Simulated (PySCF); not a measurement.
What BHandHLYP and B3LYP cost for C5H7

C5H7 (SMILES [C]#CCCC) has 12 atoms, and is taken here as neutral and with spin multiplicity 2. A run at the B3LYP-D3(BJ)/def2-TZVP level (197 basis functions) finished in 74 s in PySCF, on 1 thread of an Intel Xeon at 2.5 GHz. Every run below took under five minutes.

Neighbour distances: C–C 1.19 to 1.53 Å, C–H 1.09 Å. Single points, computed with PySCF 2.14.0 (with in-house routines). Settings: unrestricted; density fitting. Each run used 1 thread of an Intel Xeon at 2.5 GHz.

Method        Basis                      Energy (hartree)  Dipole (D)  Wall time
B3LYP-D3(BJ)  def2-TZVP (197 functions)  −194.65081        1.65        74 s
BHandHLYP     def2-SV(P) (84 functions)  −194.25965        4.21        40 s

No ratio is drawn from the two times, since the runs differ in settings.

Times are wall-clock times, each measured once on a host shared with other jobs, which makes it rough. The results hold for the settings shown, and need not be converged.
